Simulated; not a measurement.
# The cost of calculations on Si2H2SO

Si2H2SO (SMILES O=[Si]1[SiH2]S1) has 6 atoms, and is taken here as neutral and with spin multiplicity 1. A run at the r²SCAN-D4/def2-SVP level (78 basis functions) finished in 1.4 s, on 2 threads of an Intel Xeon Platinum 8488C (Sapphire Rapids). Every run below took under ten seconds.

Neighbour distances: Si–S 2.19 to 2.25 Å, Si–Si 2.26 Å, Si–O 1.51 Å, Si–H 1.46 Å. Single points, run with an electronic-structure code. Each run used 2 threads of an Intel Xeon Platinum 8488C (Sapphire Rapids).

| Method | Basis | Energy (hartree) | Wall time | Notes |
| --- | --- | --- | --- | --- |
| r²SCAN-D4 | def2-SVP (78 functions) | −1053.14781 | 1.4 s | no search from other starts |
| HF | STO-3G (34 functions) | −1039.29290 | 0.26 s |  |

No cost ratio is given, since the runs differ in settings.

The r²SCAN-D4/def2-SVP run was launched with `dft run input.yaml --threads 2 --pin off --max-ram 4350MiB --events-out events.jsonl --progress --plain --runs-dir runs`.

Each time is the wall time of a single run on a shared host, where other jobs can slow it. The program was a development build of December 2026, and later builds may differ in speed. Unless noted, its times include a search for a lower state from other starts. The results hold for the settings shown, and need not be converged.
